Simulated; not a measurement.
# Timings for Li2S: PBE, CCSD(T) and more

Li2S has 3 atoms, and is taken here as neutral and with spin multiplicity 3, which need not be its ground state. A run at the CCSD(T)/def2-TZVPP level (80 basis functions) needed 1.1 s, on 4 threads of an Arm Neoverse V1, building on an earlier run.

Neighbour distances: Li–S 2.30 Å, Li–Li 2.76 Å. Single points, run with an electronic-structure code. Settings: unrestricted; no search from other starts. Each run used 4 threads of an Arm Neoverse V1.

| Method | Basis | Energy (hartree) | Correlation energy (hartree) | Wall time | Notes |
| --- | --- | --- | --- | --- | --- |
| LDA | def2-TZVP (65 functions) | −411.58441 | – | 0.30 s | started from an earlier run |
| PBE-D4 | def2-TZVP (65 functions) | −413.02153 | – | 0.55 s | started from an earlier run |
| r²SCAN-D4 | def2-TZVP (65 functions) | −413.20225 | – | 1.3 s | started from an earlier run |
| HF | 6-31G (31 functions) | −412.42893 | – | 0.10 s |  |
| BHLYP-D4 | def2-TZVP (65 functions) | −413.24209 | – | 0.90 s | started from an earlier run |
| r²SCANh-D4 | def2-TZVP (65 functions) | −413.20088 | – | 1.2 s | started from an earlier run |
| ωB97X-V | def2-TZVP (65 functions) | −413.16280 | – | 3.9 s | started from an earlier run |
| B2PLYP | def2-TZVP (65 functions) | −413.09903 | – | 0.85 s | 5 frozen orbitals; started from an earlier run |
| MP2 | def2-TZVP (65 functions) | −412.68781 | −0.21326 | 0.20 s | 5 frozen orbitals; started from an earlier run |
| RPA@PBE | def2-TZVP (65 functions) | −412.88212 | −0.42435 | 0.65 s | 5 frozen orbitals; started from an earlier run |
| CCSD(T) | def2-TZVPP (80 functions) | −412.73259 | −0.25653 | 1.1 s | 5 frozen orbitals; started from an earlier run |

No ratio to PBE-D4/def2-TZVP is drawn for the higher levels, because of different settings or a start from an earlier run.

The CCSD(T)/def2-TZVPP run was launched with `dft run in.yaml --threads 4 --pin off --events-out ev --progress --plain --max-ram 3916MiB`.

Times are wall-clock times, each measured once on a host shared with other jobs, which makes it rough. The times of the program are those of a development build of December 2026. Results belong to these settings; their convergence is not shown here.
